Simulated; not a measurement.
# What PBEsol and HSE06 cost for MoGa31As32

The system is a supercell of composition MoGa31As32. A run at the HSE06 level (64 atoms, 1×1×1 shifted k mesh) needed 94 s, on one NVIDIA GB200 GPU and 8 threads of an Arm Neoverse V2. Every run below took under five minutes.

Cell: 64 atoms, edges of 11.320 Å, angles of 90°, 22.67 Å³ per atom. Single point with forces, populations and analysis of states, run with an electronic-structure code. Settings: plane waves to 420 eV with PAW; a 1×1×1 shifted k mesh; spin-polarised; symmetry off. HSE06 took 94 s on one NVIDIA GB200 GPU and 8 threads of an Arm Neoverse V2. Result: largest force 0.394 eV/Å.

At one k point in this cell, the results of HSE06 may be off.

Starting cell: 64 atoms, edges of 11.320 Å, angles of 90°, 22.67 Å³ per atom. Its atoms' positions may differ from those above. Relaxation of the atoms, computed with an electronic-structure code. Further output: populations. Settings: plane waves to 420 eV with PAW; a 1×1×1 shifted k mesh; spin-polarised; symmetry off. PBEsol took 10 s on one NVIDIA GB200 GPU and 8 threads of an Arm Neoverse V2. Result: gap 0.07 eV, net moment 1.00 μB.

The HSE06 run was launched with `dft run in.yaml --threads 8 --pin off --max-ram 118750MiB --runs-dir r --events-out ev --progress --plain --backend cuda --devices 0, --max-vram 170GiB`.

Times are wall-clock times, each measured once on a host shared with other jobs, which makes it rough. Other jobs may have used the GPU too. The program was a development build of December 2026, and later builds may differ in speed. With spin, its times can include a search for a lower state. Gaps lie between the cell's highest filled and lowest empty level on the k mesh. The results hold for the settings shown, and need not be converged.
